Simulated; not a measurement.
Timings for BSiHO: PBE, CCSD(T) and more

BSiHO has 4 atoms, and is taken here with a charge of +1 and with spin multiplicity 4, which need not be its ground state. A run at the CCSD(T)/def2-QZVPP level (214 basis functions) needed 1.9 min, on 4 threads of an Arm Neoverse V1. Every run below took under five minutes.

Neighbour distances: Si–O 1.66 Å, B–O 1.30 Å, B–H 1.20 Å. Single points, computed with an electronic-structure code. Settings: unrestricted.

Method    Basis                       Energy (hartree)  Correlation energy (hartree)  Wall time  Hardware                                            Notes
PBE       cc-pVDZ (51 functions)      −389.43674        –                             2.9 s      1 thread, Arm Neoverse N1
r²SCAN    cc-pVDZ (51 functions)      −389.63235        –                             7.0 s      1 thread, Arm Neoverse N1
HF        cc-pVDZ (51 functions)      −388.67021        –                             2.0 s      1 thread, Arm Neoverse N1
B3LYP     cc-pVDZ (51 functions)      −389.71707        –                             3.2 s      1 thread, Arm Neoverse N1
PBE0      cc-pVDZ (51 functions)      −389.46116        –                             3.2 s      1 thread, Arm Neoverse N1
ωB97M-V   cc-pVDZ (51 functions)      −389.63538        –                             14 s       1 thread, Arm Neoverse N1
B2PLYP    cc-pVDZ (51 functions)      −389.48296        –                             7.5 s      1 thread, Arm Neoverse N1                           7 frozen orbitals
MP2       cc-pVDZ (51 functions)      −388.95014        −0.27992                      3.3 s      1 thread, Arm Neoverse N1                           7 frozen orbitals
RPA@PBE   cc-pVDZ (51 functions)      −389.11993        −0.49289                      4.6 s      1 thread, Arm Neoverse N1                           7 frozen orbitals
CCSD(T)   cc-pVDZ (51 functions)      −388.97858        −0.30837                      15 s       1 thread, Arm Neoverse N1                           7 frozen orbitals
CCSD(T)   def2-TZVPP (118 functions)  −389.10022        −0.37891                      15 s       1 × NVIDIA H100 + 2 threads, AMD EPYC 7R13 (Zen 3)  7 frozen orbitals
CCSD(T)   def2-QZVPP (214 functions)  −389.13881        −0.40384                      1.9 min    4 threads, Arm Neoverse V1                          7 frozen orbitals
CCSDT(Q)  cc-pVDZ (51 functions)      −388.98092        −0.31070                      3.9 min    1 thread, Arm Neoverse N1                           7 frozen orbitals

No ratio to PBE/cc-pVDZ is drawn for the higher levels, because of different hardware or settings or searches for a lower state. CCSDT(Q)/cc-pVDZ lies 2.34 millihartree below CCSD(T)/cc-pVDZ.

The CCSD(T)/def2-QZVPP run was launched with:
    dft run in.yaml --threads 4 --pin off --events-out ev --progress --plain --max-ram 9574MiB

Each time is the wall time of a single run on a host shared with other jobs, which makes it rough. Other jobs may have used the GPU too. The program was a development build of December 2026, and later builds may differ in speed. Unless noted, its times include a search for a lower state from other starts. The results hold for the settings shown, and need not be converged.
